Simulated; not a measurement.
# What HF and r²SCAN cost for C3H5LiZn

C3H5LiZn has 10 atoms, and is taken here as neutral and with spin multiplicity 1. A run at the r²SCAN-D4/def2-SVP level (107 basis functions) needed 3.0 s, on 2 threads of an Arm Neoverse V1.

Neighbour distances include: Li–Zn 2.55 Å, C–C 1.30 to 1.50 Å, Li–C 2.16 to 2.34 Å, C–H 1.06 to 1.09 Å. Single points, run with an electronic-structure code. Hardware for each run: 2 threads of an Arm Neoverse V1.

| Method | Basis | Energy (hartree) | Wall time | Notes |
| --- | --- | --- | --- | --- |
| r²SCAN-D4 | def2-SVP (107 functions) | −1903.63507 | 3.0 s | no search from other starts |
| HF | STO-3G (43 functions) | −1879.52130 | 0.91 s |  |

No ratio is drawn from the two times, since the runs differ in settings.

The r²SCAN-D4/def2-SVP run was launched with `dft run input.yaml --threads 2 --pin off --max-ram 4350MiB --events-out events.jsonl --progress --plain --runs-dir runs`.

Each time is the wall time of a single run on a host shared with other jobs, which makes it rough. The times of the program are those of a development build of December 2026. Unless noted, its times include a search for a lower state from other starts. Results belong to these settings; their convergence is not shown here.
